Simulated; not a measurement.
How long does r²SCAN take for C3HFNa?

C3HFNa (SMILES F[CH][C]1=[C+][Na-]1) has 6 atoms, and is taken here as neutral and with spin multiplicity 2. A run at the r²SCAN-D4/def2-SVP level (76 basis functions) needed 2.4 s, on 2 threads of an Arm Neoverse V2. Every run below took under ten seconds.

Neighbour distances: Na–C 2.15 to 2.51 Å, C–F 1.38 Å, C–C 1.24 to 1.36 Å, C–H 1.08 Å. Single points, computed with an electronic-structure code. Settings: unrestricted. Each one ran with 2 threads of an Arm Neoverse V2.

Method     Basis                    Energy (hartree)  Wall time  Notes
r²SCAN-D4  def2-SVP (76 functions)  −376.56414        2.4 s      no search from other starts
HF         STO-3G (30 functions)    −370.54860        0.12 s

No ratio is drawn from the two times, since the runs differ in settings. ⟨S²⟩ of the unrestricted determinant reaches 1.00, against 0.75 for a pure spin state.

The r²SCAN-D4/def2-SVP run was launched with:
    dft run input.yaml --threads 2 --pin off --max-ram 4350MiB --events-out events.jsonl --progress --plain --runs-dir runs

Times are wall-clock times, each measured once on a shared host, where other jobs can slow it. The times of the program are those of a development build of December 2026. Unless noted, its times include a search for a lower state from other starts. Results belong to these settings; their convergence is not shown here.
